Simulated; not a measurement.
What PBE and HSE06 cost for Ti32HO64

The system is a supercell of composition Ti32HO64 with a charge of +1 per cell. A run at the HSE06 level (97 atoms, 1×1×1 k mesh) finished in 19 s, on one NVIDIA H100 GPU and 4 threads of an AMD EPYC 7R13 (Zen 3).

Cell: 97 atoms, edges of 11.017, 11.017 and 13.134 Å, angles of 53.4°, 53.4° and 73.2°, 10.54 Å³ per atom. Single points with forces, computed with an electronic-structure code. Settings: no spin polarisation. Each one ran with one NVIDIA H100 GPU and 4 threads of an AMD EPYC 7R13 (Zen 3).

Method  Basis                         k mesh         Gap (eV)  Largest force (eV/Å)  Wall time
PBE     PAW (an earlier set), 420 eV  1×1×1 shifted  2.20      0.117                 4.2 s
r²SCAN  PAW (an earlier set), 500 eV  1×1×1          2.45      0.116                 3.9 s
HSE06   PAW (an earlier set), 420 eV  1×1×1          3.62      0.347                 19 s

No ratio to PBE is drawn for r²SCAN or HSE06, since the runs differ in settings.

Times are wall-clock times, each measured once on a host shared with other jobs, which makes it rough. Other jobs may have used the GPU too. The times of the program are those of a development build of December 2026. Gaps lie between the cell's highest filled and lowest empty level on the k mesh. The 1×1×1 mesh is coarse, and a denser one would cost more. The results hold for the settings shown, and need not be converged.
